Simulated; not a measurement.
# How long does r²SCAN take for SnSi2N4?

The system is a crystal of composition SnSi2N4. A relaxation of cell and atoms at the r²SCAN+rVV10 level (7 atoms, 8×8×8 k mesh) needed 52 s, on 4 threads of an Intel Xeon Platinum 8259CL (Cascade Lake). Every run below took under a minute.

Starting cell: 7 atoms, space group I-42m, edges of 5.627 Å, angles of 136.7°, 136.7° and 62.9°, 11.81 Å³ per atom. Relaxation of cell and atoms, run with an electronic-structure code. Settings: plane waves to 500 eV with PAW; an 8×8×8 k mesh; no spin polarisation. r²SCAN+rVV10 took 52 s on 4 threads of an Intel Xeon Platinum 8259CL (Cascade Lake). Result: relaxed volume 11.72 Å³/atom, gap 2.57 eV.

Starting cell: 7 atoms, space group I-42m, edges of 5.735 Å, angles of 132.9°, 132.9° and 68.8°, 14.19 Å³ per atom. Relaxation of cell and atoms, run with an electronic-structure code. Further output: fields on a grid. Settings: plane waves to 420 eV with PAW; a 6×6×6 k mesh; no spin polarisation. PBEsol took 26 s on 4 threads of an Intel Xeon Platinum 8259CL (Cascade Lake). Result: relaxed volume 11.81 Å³/atom, gap 2.03 eV.

The r²SCAN+rVV10 run was launched with `dft run input.yaml --threads 4 --pin off --max-ram 4608MiB --backend cpu --events-out ev --progress --plain --runs-dir out`.

Times are wall-clock times, each measured once on a host shared with other jobs, which makes it rough. The times of the program are those of a development build of December 2026. Gaps are read on the k mesh, which can miss the band edges. The results hold for the settings shown, and need not be converged.
